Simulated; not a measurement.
The cost of calculations on InH2SCl3

InH2SCl3 has 7 atoms, and is taken here with a charge of +1 and with spin multiplicity 2. A run at the PBE0-D4/def2-TZVP level (210 basis functions) took 29 s, on 4 threads of an Arm Neoverse V1. Every run below took under five minutes.

Neighbour distances: In–Cl 2.35 to 2.36 Å, In–S 2.80 Å, S–H 1.36 Å. Single points, computed with an electronic-structure code. Settings: unrestricted; core potential. Hardware for each run: 4 threads of an Arm Neoverse V1.

Method   Basis                      Energy (hartree)  Wall time  Notes
PBE-D4   def2-TZVP (210 functions)  −1969.25881       12 s       no search from other starts; started from an earlier run
B97M-V   def2-SVPD (156 functions)  −1968.92452       2.2 min    also forces
PBE0-D4  def2-TZVP (210 functions)  −1969.37790       29 s       no search from other starts
ωB97M-V  def2-TZVP (210 functions)  −1969.79994       1.7 min    no search from other starts; started from an earlier run

No ratio to PBE-D4/def2-TZVP is drawn for B97M-V/def2-SVPD, PBE0-D4/def2-TZVP or ωB97M-V/def2-TZVP, because of different settings or a start from an earlier run.

The PBE0-D4/def2-TZVP run was launched with:
    dft run in.yaml --threads 4 --pin off --events-out ev --progress --plain --max-ram 4787MiB

Times are wall-clock times, each measured once on a host shared with other jobs, which makes it rough. The times of the program are those of a development build of December 2026. Unless noted, its times include a search for a lower state from other starts. The results hold for the settings shown, and need not be converged.
